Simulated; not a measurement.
Timings for C3H8GeO2: PBE, CCSD(T) and more

C3H8GeO2 (SMILES CC(C)[O][Ge][OH]) has 14 atoms, and is taken here as neutral and with spin multiplicity 1. A run at the CCSD(T)/def2-TZVPP level (315 basis functions) needed 11 s, on one NVIDIA H100 GPU and 2 threads of an AMD EPYC 7R13 (Zen 3). Every run below took under a minute.

Neighbour distances include: Ge–O 1.78 to 1.80 Å, C–O 1.42 Å, C–C 1.52 Å, O–H 0.96 Å. Single points, run with an electronic-structure code. Each one ran with one NVIDIA H100 GPU and 2 threads of an AMD EPYC 7R13 (Zen 3).

Method     Basis                       Energy (hartree)  Correlation energy (hartree)  HOMO–LUMO gap (eV)  Dipole (D)  Wall time  Notes
PBE-D4     def2-TZVPP (315 functions)  −2346.12705       –                             3.78                2.29        2.6 s      also forces
r²SCAN-D4  def2-TZVPP (315 functions)  −2346.59977       –                             4.10                2.35        2.7 s      also forces
B3LYP-D4   def2-TZVPP (315 functions)  −2346.82712       –                             5.35                2.36        2.5 s      also forces
PBE0-D4    def2-TZVPP (315 functions)  −2346.19211       –                             5.74                –           1.8 s
ωB97X-V    def2-TZVPP (315 functions)  −2346.47842       –                             10.09               –           5.5 s
B2PLYP     def2-TZVPP (315 functions)  −2346.17887       –                             –                   –           3.6 s      14 frozen orbitals
MP2        def2-QZVPP (614 functions)  −2345.14795       −1.57608                      –                   –           8.0 s      14 frozen orbitals
CCSD(T)    def2-TZVPP (315 functions)  −2344.83936       −1.32253                      –                   –           11 s       14 frozen orbitals

No ratio to PBE-D4/def2-TZVPP is drawn for the higher levels, because of different settings or a GPU on a shared host.

Another geometry was used too. Neighbour distances include: Ge–O 1.79 Å, C–O 1.41 Å, C–C 1.51 to 1.52 Å, O–H 0.96 Å. Single points, computed with an electronic-structure code. Settings: def2-TZVPP (315 functions). Each one ran with 4 threads of an Arm Neoverse V1.

Method   Energy (hartree)  Correlation energy (hartree)  HOMO–LUMO gap (eV)  Wall time  Notes
BLYP-D4  −2346.75043       –                             4.35                3.3 s
RPA@PBE  −2345.39518       −1.96415                      –                   13 s       14 frozen orbitals

At the same numerical settings on the same kind of machine, RPA@PBE took about 3.8 times as long as BLYP-D4.

The CCSD(T)/def2-TZVPP run was launched with:
    dft run in.yaml --threads 2 --pin off --events-out ev --progress --plain --max-ram 22528MiB --backend cuda --devices 0, --max-vram 18GiB

Times are wall-clock times, each measured once on a shared host, where other jobs can slow it. Other jobs may have used the GPU too. The times of the program are those of a development build of December 2026. Unless noted, its times include a search for a lower state from other starts. The results hold for the settings shown, and need not be converged.
